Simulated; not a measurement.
C9H14OTi: results and run times by method

C9H14OTi has 25 atoms, and is taken here as neutral and with spin multiplicity 1. A run at the MP2/def2-SVP level (241 basis functions) took 13 s, on 4 threads of an Intel Xeon Platinum 8259CL (Cascade Lake), building on an earlier run.

Neighbour distances include: Ti–O 1.78 Å, Ti–C 2.06 to 2.07 Å, C–O 1.34 Å, C–C 1.40 Å. Single points, run with an electronic-structure code. Settings: no search from other starts. Each run used 4 threads of an Intel Xeon Platinum 8259CL (Cascade Lake).

Method     Basis                      Energy (hartree)  Correlation energy (hartree)  HOMO–LUMO gap (eV)  Dipole (D)  Wall time  Notes
PBE-D4     def2-TZVP (439 functions)  −1275.53029       –                             3.06                0.44        16 s       started from an earlier run; also forces
B97M-V     def2-TZVP (439 functions)  −1276.05963       –                             3.40                –           43 s       started from an earlier run
r²SCAN-D4  def2-TZVP (439 functions)  −1276.01104       –                             3.37                –           20 s       started from an earlier run
HF         6-31G (145 functions)      −1272.03850       –                             10.83               –           4.4 s
B3LYP-D4   6-31G (145 functions)      −1276.02626       –                             4.72                –           6.5 s
PBE0-D4    def2-TZVP (439 functions)  −1275.57309       –                             5.10                –           26 s       started from an earlier run
PBE-QIDH   def2-TZVP (439 functions)  −1275.33746       –                             –                   –           45 s       15 frozen orbitals; started from an earlier run
MP2        def2-SVP (241 functions)   −1273.52723       −1.71013                      –                   –           13 s       15 frozen orbitals; started from an earlier run

At the same numerical settings on the same kind of machine, B3LYP-D4/6-31G took about 1.5 times as long as HF/6-31G. No ratio to HF/6-31G is drawn for PBE0-D4/def2-TZVP, PBE-QIDH/def2-TZVP or MP2/def2-SVP, since the runs differ in settings.

The MP2/def2-SVP run was launched with:
    dft run in.yaml --threads 4 --pin off --events-out ev --progress --plain --max-ram 6963MiB

Each time is the wall time of a single run on a host shared with other jobs, which makes it rough. The program was a development build of December 2026, and later builds may differ in speed. The results hold for the settings shown, and need not be converged.
